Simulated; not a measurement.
# Timings for CH4FGaSi: LDA, CCSD(T) and more

CH4FGaSi has 8 atoms, and is taken here as neutral and with spin multiplicity 1. A run at the CCSD(T)/def2-TZVPP level (208 basis functions) needed 2.4 min, on 2 threads of an Arm Neoverse V1.

Neighbour distances include: Ga–Si 2.50 Å, Si–C 1.77 Å, C–F 1.35 Å, Ga–H 1.61 Å. Single points, run with an electronic-structure code. Each one ran with 2 threads of an Arm Neoverse V1.

| Method | Basis | Energy (hartree) | Correlation energy (hartree) | HOMO–LUMO gap (eV) | Dipole (D) | Wall time | Notes |
| --- | --- | --- | --- | --- | --- | --- | --- |
| LDA | def2-TZVPP (208 functions) | −2349.47719 | – | 1.98 | – | 1.8 s |  |
| BLYP-D4 | def2-TZVPP (208 functions) | −2354.73836 | – | 2.02 | – | 3.1 s |  |
| B97M-V | def2-TZVPP (208 functions) | −2354.19614 | – | 2.20 | – | 14 s |  |
| r²SCAN-D4 | def2-TZVPP (208 functions) | −2354.57301 | – | 2.35 | 1.53 | 8.0 s | also forces |
| CAM-B3LYP-D4 | def2-TZVPP (208 functions) | −2354.74890 | – | 5.61 | – | 5.5 s |  |
| HSE06-D4 | def2-TZVPP (208 functions) | −2354.14318 | – | 2.85 | – | 5.5 s |  |
| PBE0-D4 | def2-TZVPP (208 functions) | −2354.15648 | – | 3.59 | – | 4.4 s |  |
| PBE-QIDH | def2-TZVPP (208 functions) | −2353.69817 | – | – | – | 7.5 s | 16 frozen orbitals |
| MP2 | def2-QZVPP (393 functions) | −2352.87998 | −1.06176 | – | – | 39 s | 16 frozen orbitals |
| RPA@PBE | def2-TZVPP (208 functions) | −2352.93961 | −1.24773 | – | – | 9.0 s | 16 frozen orbitals |
| CCSD(T) | def2-TZVPP (208 functions) | −2352.59340 | −0.83053 | – | – | 2.4 min | 16 frozen orbitals |

With matching settings and hardware, PBE-QIDH/def2-TZVPP took about 4.2 times as long as LDA/def2-TZVPP, RPA@PBE/def2-TZVPP about 5.0 times and CCSD(T)/def2-TZVPP about 81 times. No ratio to LDA/def2-TZVPP is drawn for r²SCAN-D4/def2-TZVPP or MP2/def2-QZVPP, since the runs differ in settings.

The CCSD(T)/def2-TZVPP run was launched with `dft run in.yaml --threads 2 --pin off --events-out ev --progress --plain --max-ram 4352MiB`.

Each time is the wall time of a single run on a host shared with other jobs, which makes it rough. The program was a development build of December 2026, and later builds may differ in speed. Unless noted, its times include a search for a lower state from other starts. Results belong to these settings; their convergence is not shown here.
